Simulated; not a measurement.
# How long does CCSD(T) take for C3H7NO2Si2?

C3H7NO2Si2 (SMILES [SiH3]O[SiH2]c1cnco1) has 15 atoms, and is taken here as neutral and with spin multiplicity 1. A run at the CCSD(T)/def2-SVP level (155 basis functions) took 40 s, on 4 threads of an Arm Neoverse V1.

Neighbour distances include: Si–O 1.65 to 1.66 Å, Si–C 1.86 Å, C–O 1.35 to 1.38 Å, C–N 1.30 to 1.38 Å. Single points, run with an electronic-structure code. Hardware for each run: 4 threads of an Arm Neoverse V1.

| Method | Basis | Energy (hartree) | Correlation energy (hartree) | Wall time | Notes |
| --- | --- | --- | --- | --- | --- |
| MP2 | def2-TZVPP (368 functions) | −901.31893 | −1.37161 | 13 s | 16 frozen orbitals |
| CCSD(T) | def2-SVP (155 functions) | −900.55178 | −1.19788 | 40 s | 16 frozen orbitals |

No ratio is drawn from the two times, since the runs differ in settings.

Another geometry was used too. Neighbour distances include: Si–O 1.61 to 1.62 Å, Si–C 1.87 Å, C–O 1.33 to 1.36 Å, C–N 1.29 to 1.36 Å. Single point, run with an electronic-structure code. Settings: def2-SVP (155 functions); no search from other starts. r²SCAN-D4 took 2.0 s on 4 threads of an Arm Neoverse V1. Result: energy −902.11725 hartree.

The CCSD(T)/def2-SVP run was launched with `dft run input.yaml --threads 4 --pin off --max-ram 7830MiB --events-out events.jsonl --progress --plain --runs-dir runs`.

Each time is the wall time of a single run on a shared host, where other jobs can slow it. The program was a development build of December 2026, and later builds may differ in speed. Unless noted, its times include a search for a lower state from other starts. Results belong to these settings; their convergence is not shown here.
